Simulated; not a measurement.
# How long does CCSD(T) take for CH3SbSi?

CH3SbSi has 6 atoms, and is taken here as neutral and with spin multiplicity 1. A run at the CCSD(T)/def2-TZVPP level (165 basis functions) took 32 s, on 2 threads of an Intel Xeon Platinum 8259CL (Cascade Lake).

Neighbour distances include: Si–Sb 2.83 Å, C–Sb 2.12 Å, Si–C 1.72 Å, Sb–H 1.73 to 1.83 Å. Single points, run with an electronic-structure code. Settings: def2-TZVPP (165 functions); core potential. Hardware for each run: 2 threads of an Intel Xeon Platinum 8259CL (Cascade Lake).

| Method | Energy (hartree) | Correlation energy (hartree) | HOMO–LUMO gap (eV) | Wall time | Notes |
| --- | --- | --- | --- | --- | --- |
| PBE-D4 | −569.39442 | – | – | 2.1 s |  |
| r²SCAN-D4 | −569.63344 | – | – | 3.3 s |  |
| B3LYP-D4 | −569.70401 | – | – | 2.5 s |  |
| PBE0-D4 | −569.42921 | – | 4.53 | 2.6 s |  |
| ωB97M-V | −569.50925 | – | – | 8.5 s |  |
| CCSD(T) | −568.39791 | −0.67335 | – | 32 s | 10 frozen orbitals |

With matching settings and hardware, r²SCAN-D4 took about 1.6 times as long as PBE-D4, ωB97M-V about 4.1 times and CCSD(T) about 16 times.

The CCSD(T) run was launched with `dft run in.yaml --threads 2 --pin off --events-out ev --progress --plain --max-ram 4352MiB`.

Times are wall-clock times, each measured once on a host shared with other jobs, which makes it rough. The times of the program are those of a development build of December 2026. Unless noted, its times include a search for a lower state from other starts. The results hold for the settings shown, and need not be converged.
